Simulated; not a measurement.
# RhAl: results and run times by method

The system is a crystal of composition RhAl. A run at the r²SCAN level (8 atoms, 8×8×8 k mesh) finished in 12 s, on 1 thread of an AMD EPYC 9R45 (Zen 5). Every run below took under five minutes.

Cell: 8 atoms, space group P2_13, edges of 4.827 Å, angles of 90°, 14.06 Å³ per atom. Single points with forces and stress, computed with an electronic-structure code. Settings: an 8×8×8 k mesh; no spin polarisation. Each one ran with 1 thread of an AMD EPYC 9R45 (Zen 5).

| Method | Basis | Gap (eV) | Pressure (GPa) | Largest force (eV/Å) | Wall time | Notes |
| --- | --- | --- | --- | --- | --- | --- |
| PBE | PAW, 420 eV | 0.02 | 0.0 | 0.001 | 75 s | also bands on a path, DOS, Bader charges, populations and fields on a grid |
| r²SCAN | PAW, 500 eV | 0.02 | −4.4 | 0.046 | 12 s |  |

No ratio is drawn from the two times, since the runs differ in settings.

The r²SCAN run was launched with `dft run input.yaml --threads 1 --pin off --max-ram 2560MiB --backend cpu --events-out ev --progress --plain --runs-dir out`.

Each time is the wall time of a single run on a shared host, where other jobs can slow it. The program was a development build of December 2026, and later builds may differ in speed. Gaps are read on the k mesh, which can miss the band edges. Results belong to these settings; their convergence is not shown here.
